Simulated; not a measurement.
How long does CCSD(T) take for C9H20?

C9H20 (SMILES CC(C)CC(C)C(C)C) has 29 atoms, and is taken here as neutral and with spin multiplicity 1. A run at the CCSD(T)/def2-TZVPP level (559 basis functions) took 2.1 min, on one NVIDIA H100 GPU and 4 threads of an AMD EPYC 7R13 (Zen 3). Every run below took under five minutes.

Neighbour distances: C–C 1.52 to 1.54 Å, C–H 1.09 to 1.10 Å. Single points, run with an electronic-structure code. Hardware for each run: one NVIDIA H100 GPU and 4 threads of an AMD EPYC 7R13 (Zen 3).

Method     Basis                        Energy (hartree)  Correlation energy (hartree)  HOMO–LUMO gap (eV)  Dipole (D)  Wall time  Notes
BLYP-D4    def2-TZVPP (559 functions)   −354.95941        –                             7.25                –           4.3 s
revPBE-D4  def2-TZVPP (559 functions)   −355.09829        –                             7.38                –           6.0 s
B97M-V     def2-TZVPP (559 functions)   −355.16225        –                             7.83                –           8.5 s
r²SCAN-D4  def2-TZVPP (559 functions)   −354.92197        –                             8.23                0.15        8.5 s      also forces
BHLYP-D4   def2-TZVPP (559 functions)   −354.93567        –                             11.29               –           3.9 s
HSE06-D4   def2-TZVPP (559 functions)   −354.69489        –                             8.65                –           7.0 s
PBE0-D4    def2-TZVPP (559 functions)   −354.71999        –                             9.42                –           6.5 s
PBE-QIDH   def2-TZVPP (559 functions)   −354.66074        –                             –                   –           6.0 s      9 frozen orbitals
MP2        def2-QZVPP (1113 functions)  −354.30590        −1.69964                      –                   –           25 s       9 frozen orbitals
RPA@PBE    def2-TZVPP (559 functions)   −355.20718        −2.70111                      –                   –           11 s       9 frozen orbitals
CCSD(T)    def2-TZVPP (559 functions)   −354.35830        −1.76865                      –                   –           2.1 min    9 frozen orbitals

No ratio to BLYP-D4/def2-TZVPP is drawn for the higher levels, because of different settings or a GPU on a shared host.

The CCSD(T)/def2-TZVPP run was launched with:
    dft run in.yaml --threads 4 --pin off --events-out ev --progress --plain --max-ram 66560MiB --backend cuda --devices 0, --max-vram 37GiB

Times are wall-clock times, each measured once on a host shared with other jobs, which makes it rough. Other jobs may have used the GPU too. The times of the program are those of a development build of December 2026. Unless noted, its times include a search for a lower state from other starts. Results belong to these settings; their convergence is not shown here.
